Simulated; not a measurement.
# What PBE and r²SCAN cost for Ru3Si

The system is a crystal of composition Ru3Si. A run at the r²SCAN level (8 atoms, 6×6×8 k mesh) needed 12 s, on 1 thread of an AMD EPYC 9R45 (Zen 5). Every run below took under five minutes.

Cell: 8 atoms, space group P6_3/m, edges of 5.493, 5.493 and 4.170 Å, angles of 90°, 90° and 120°, 13.62 Å³ per atom. Single points with forces and stress, run with an electronic-structure code. Settings: a 6×6×8 k mesh; no spin polarisation. Each run used 1 thread of an AMD EPYC 9R45 (Zen 5).

| Method | Basis | Gap (eV) | Pressure (GPa) | Largest force (eV/Å) | Wall time | Notes |
| --- | --- | --- | --- | --- | --- | --- |
| PBE | PAW, 420 eV | none | 0.0 | 0.005 | 89 s | also bands on a path, DOS, Bader charges, populations and fields on a grid |
| r²SCAN | PAW, 500 eV | none | −5.6 | 0.108 | 12 s |  |

No ratio is drawn from the two times, since the runs differ in settings.

The r²SCAN run was launched with `dft run input.yaml --threads 1 --pin off --max-ram 2560MiB --backend cpu --events-out ev --progress --plain --runs-dir out`.

Times are wall-clock times, each measured once on a shared host, where other jobs can slow it. The program was a development build of December 2026, and later builds may differ in speed. Results belong to these settings; their convergence is not shown here.
